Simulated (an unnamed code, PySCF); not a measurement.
C2H5O: results and run times by method

C2H5O has 8 atoms, and is taken here with a charge of +1 and with spin multiplicity 1. A run at the MP2/def2-QZVPP level (318 basis functions) needed 5.5 s in the unnamed code, on 4 threads of an Intel Xeon Platinum 8488C (Sapphire Rapids).

Neighbour distances: C–O 1.37 Å, C–C 1.47 Å, O–H 0.96 Å, C–H 1.09 to 1.10 Å. Single points, computed with the unnamed code. Each one ran with 4 threads of an Intel Xeon Platinum 8488C (Sapphire Rapids).

Method     Basis                       Energy (hartree)  Correlation energy (hartree)  Wall time  Notes
PBE-D4     def2-TZVPP                  −153.99443        –                             0.61 s
r²SCAN-D4  def2-TZVPP                  −154.09113        –                             0.94 s
B3LYP-D4   def2-TZVPP                  −154.18693        –                             0.73 s
PBE0-D4    def2-TZVPP                  −153.99961        –                             0.67 s
ωB97M-V    def2-TZVPP                  −154.10769        –                             1.8 s
B2PLYP     def2-TZVPP                  −154.05326        –                             1.2 s      3 frozen orbitals
MP2        def2-QZVPP (318 functions)  −153.86918        −0.59597                      5.5 s      3 frozen orbitals
CCSD(T)    def2-TZVPP                  −153.87332        −0.60721                      9.8 s      3 frozen orbitals

On like hardware and at like settings, B2PLYP/def2-TZVPP took about 0.69 times as long as ωB97M-V/def2-TZVPP, and CCSD(T)/def2-TZVPP about 5.5 times. A ratio under one can come from fewer iterations or a quieter host. No ratio to ωB97M-V/def2-TZVPP is drawn for MP2/def2-QZVPP, since the runs differ in settings.

Another geometry was used too. Neighbour distances: C–O 1.26 Å, C–C 1.45 Å, O–H 0.98 Å, C–H 1.10 to 1.11 Å. Single points, run with PySCF 2.14.0 (with in-house routines). Settings: def2-TZVP (123 functions); density fitting. Each one ran with 1 thread of an Arm Neoverse N1.

Method         Energy (hartree)  HOMO–LUMO gap (eV)
PBE-D3(BJ)     −154.01437        5.88
r²SCAN-D3(BJ)  −154.11181        6.52
HF             −153.29297        17.20
HSE06          −154.03388        7.94

The MP2/def2-QZVPP run was launched with:
    dft run input.yaml --threads 4 --pin off --max-ram 10240MiB --backend cpu --events-out ev --progress --plain --runs-dir out

Times are wall-clock times, each measured once on a shared host, where other jobs can slow it. The times of the unnamed code are those of a development build of December 2026. Unless noted, its times include a search for a lower state from other starts. The results hold for the settings shown, and need not be converged.
